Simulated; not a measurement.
# Timings for Y31VN32: PBEsol and r²SCAN

The system is a supercell of composition Y31VN32 with a charge of +1 per cell. A run at the r²SCAN level (64 atoms, 1×1×1 shifted k mesh) took 11 s, on one NVIDIA GB300 GPU and 8 threads of an Arm Neoverse V2. Every run below took under a minute.

Cell: 64 atoms, edges of 9.713 Å, angles of 90°, 14.32 Å³ per atom. Single point with forces, populations and analysis of states, computed with an electronic-structure code. Settings: plane waves to 500 eV with PAW; a 1×1×1 shifted k mesh; spin-polarised; symmetry off. r²SCAN took 11 s on one NVIDIA GB300 GPU and 8 threads of an Arm Neoverse V2. Result: gap 0.60 eV, largest force 0.500 eV/Å, net moment 1.00 μB.

Starting cell: 64 atoms, edges of 9.713 Å, angles of 90°, 14.32 Å³ per atom. Its atoms' positions may differ from those above. Relaxation of the atoms, run with an electronic-structure code. Further output: populations. Settings: plane waves to 420 eV with PAW; a 1×1×1 shifted k mesh; spin-polarised; symmetry off. PBEsol took 24 s on one NVIDIA GB300 GPU and 8 threads of an Arm Neoverse V2. Result: gap 0.16 eV, net moment 1.00 μB.

The r²SCAN run was launched with `dft run in.yaml --threads 8 --pin off --max-ram 118750MiB --runs-dir r --events-out ev --progress --plain --backend cuda --devices 0,`.

Each time is the wall time of a single run on a shared host, where other jobs can slow it. Other jobs may have used the GPU too. The times of the program are those of a development build of December 2026. With spin, its times can include a search for a lower state. Gaps lie between the cell's highest filled and lowest empty level on the k mesh. Results belong to these settings; their convergence is not shown here.
